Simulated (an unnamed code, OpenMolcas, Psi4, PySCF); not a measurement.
# SiH2O2F: results and run times by method

SiH2O2F has 6 atoms, and is taken here as neutral and with spin multiplicity 2. A run at the CCSD(T)/def2-SVP level (70 basis functions) needed 15 s in the unnamed code, on 1 thread of an Intel Xeon Platinum 8259CL (Cascade Lake).

Neighbour distances: Si–F 1.63 Å, Si–O 1.65 Å, O–H 0.96 Å. Single points, run with the unnamed code. Settings: def2-SVP (70 functions); unrestricted. Each one ran with 1 thread of an Intel Xeon Platinum 8259CL (Cascade Lake).

| Method | Energy (hartree) | Correlation energy (hartree) | Wall time | Notes |
| --- | --- | --- | --- | --- |
| PBE | −540.39046 | – | 2.6 s |  |
| SVWN5 | −537.93470 | – | 1.6 s |  |
| r²SCAN | −540.65456 | – | 4.8 s |  |
| HF | −539.07715 | – | 1.4 s |  |
| B3LYP | −540.80702 | – | 4.5 s |  |
| PBE0-D4 | −540.41910 | – | 3.6 s |  |
| ωB97M-V | −540.70197 | – | 15 s |  |
| B2PLYP | −540.46564 | – | 4.2 s | 8 frozen orbitals |
| MP2 | −539.71115 | −0.63400 | 1.1 s | 8 frozen orbitals |
| RPA@PBE | −539.98350 | −0.95073 | 4.8 s | 8 frozen orbitals |
| CCSD(T) | −539.73822 | −0.66108 | 15 s | 8 frozen orbitals |

No ratio to PBE is drawn for the higher levels, because of different settings or searches for a lower state. MP2 gives 96 % of the correlation energy of CCSD(T).

Another geometry was used too. Neighbour distances: Si–F 1.59 Å, Si–O 1.63 to 1.64 Å, O–H 0.96 Å. Single points, run with Psi4 1.11. Settings: aug-cc-pVDZ (114 functions); unrestricted.

| Method | Energy (hartree) | Correlation energy (hartree) | Dipole (D) | Notes |
| --- | --- | --- | --- | --- |
| PBE | −540.71635 | – | 2.40 | also forces |
| TPSS | −541.15612 | – | 2.41 |  |
| HF | −539.41372 | – | 2.83 |  |
| ωB97X-V | −540.98276 | – | 2.54 |  |
| B2PLYP | −540.81492 | – | – | 8 frozen orbitals; density fitting for correlation |
| MP2 | −540.10001 | −0.68629 | – | 8 frozen orbitals |
| MP3 | −540.10191 | −0.68818 | – | 8 frozen orbitals |

The geometry is the same as just above. Single points, computed with PySCF 2.14.0. Settings: aug-cc-pVDZ (114 functions); unrestricted. Each run used 1 thread of an Arm Neoverse V1.

| Method | Energy (hartree) | Dipole (D) |
| --- | --- | --- |
| PBE | −540.71635 | 2.40 |
| r²SCAN | −540.98268 | 2.48 |
| PBE0 | −540.74314 | 2.54 |

The geometry is the same as just above. Single points, computed with OpenMolcas 26.06. Settings: aug-cc-pVDZ (114 functions); unrestricted. Each one ran with 1 thread of an Intel Xeon 6975P-C (Granite Rapids).

| Method | Energy (hartree) | Dipole (D) | Notes |
| --- | --- | --- | --- |
| PBE | −540.71635 | 2.40 | also forces |
| r²SCAN | −540.98268 | 2.48 |  |
| HF | −539.41372 | 2.83 | also forces |
| B3LYP | −541.13510 | 2.54 | also forces |

With matching settings and hardware, B3LYP took about as long as PBE. No ratio to PBE is drawn for r²SCAN, since the runs differ in settings.

The CCSD(T)/def2-SVP run was launched with `dft run job.yaml --threads 1 --pin off --max-ram 3480MiB --events-out events.jsonl --progress --plain --runs-dir runs`.

Each time is the wall time of a single run on a shared host, where other jobs can slow it. The unnamed code was a development build of December 2026, and later builds may differ in speed. Unless noted, its times include a search for a lower state from other starts. Results belong to these settings; their convergence is not shown here.
